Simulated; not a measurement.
# What PBE and CCSD(T) cost for Si2H4ClF

Si2H4ClF has 8 atoms, and is taken here with a charge of −1 and with spin multiplicity 2. A run at the CCSD(T)/def2-SVP level (88 basis functions) needed 22 s, on 1 thread of an Arm Neoverse V2.

Neighbour distances: Si–Cl 2.18 Å, Si–Si 2.44 Å, Si–F 1.69 Å, Si–H 1.52 to 1.55 Å. Single points, run with an electronic-structure code. Settings: def2-SVP (88 functions); unrestricted. Each one ran with 1 thread of an Arm Neoverse V2.

| Method | Energy (hartree) | Correlation energy (hartree) | Wall time | Notes |
| --- | --- | --- | --- | --- |
| PBE | −1140.52301 | – | 4.2 s |  |
| r²SCAN | −1140.99506 | – | 9.9 s |  |
| HF | −1138.79056 | – | 1.6 s |  |
| B3LYP | −1141.16831 | – | 5.4 s |  |
| ωB97M-V | −1141.00856 | – | 25 s |  |
| MP2 | −1139.31156 | −0.52101 | 1.9 s | 16 frozen orbitals |
| CCSD(T) | −1139.37516 | −0.58460 | 22 s | 16 frozen orbitals |

No ratio to PBE is drawn for the higher levels, because of different settings or searches for a lower state. MP2 gives 89 % of the correlation energy of CCSD(T).

The CCSD(T) run was launched with `dft run input.yaml --threads 1 --pin off --max-ram 3480MiB --events-out events.jsonl --progress --plain --runs-dir runs`.

Times are wall-clock times, each measured once on a shared host, where other jobs can slow it. The program was a development build of December 2026, and later builds may differ in speed. Unless noted, its times include a search for a lower state from other starts. The results hold for the settings shown, and need not be converged.
